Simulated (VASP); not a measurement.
TiO2F at 2 levels of theory: results, times and hardware

The system is a crystal of composition TiO2F. A relaxation of cell and atoms at the r²SCAN level (4 atoms, 12×12×11 k mesh) needed 76 min in VASP, with 1 MPI rank on an AMD EPYC (Zen 5).

Starting cell: 4 atoms, space group P4/mmm, edges of 3.876, 3.876 and 4.185 Å, angles of 90°, 15.71 Å³ per atom. Relaxations of cell and atoms, computed with VASP 6.6.1. Settings: no spin polarisation. Hardware for each run: 1 MPI rank on an AMD EPYC (Zen 5).

Method  Basis                      k mesh    Relaxed volume (Å³/atom)  Gap (eV)  Wall time
PBEsol  PAW (F, O, Ti_sv), 600 eV  11×11×11  13.90                     none      11 min
r²SCAN  PAW (F, O, Ti_sv), 660 eV  12×12×11  14.00                     none      76 min

No ratio is drawn from the two times, since the runs differ in settings. The time of r²SCAN includes a first relaxation with PBE, which took 13 min.

Each step of the r²SCAN run was launched with:
    mpirun -np 1 vasp_std > vasp.out

Times are wall-clock times, each measured once on a host shared with other jobs, which makes it rough. Results belong to these settings; their convergence is not shown here.
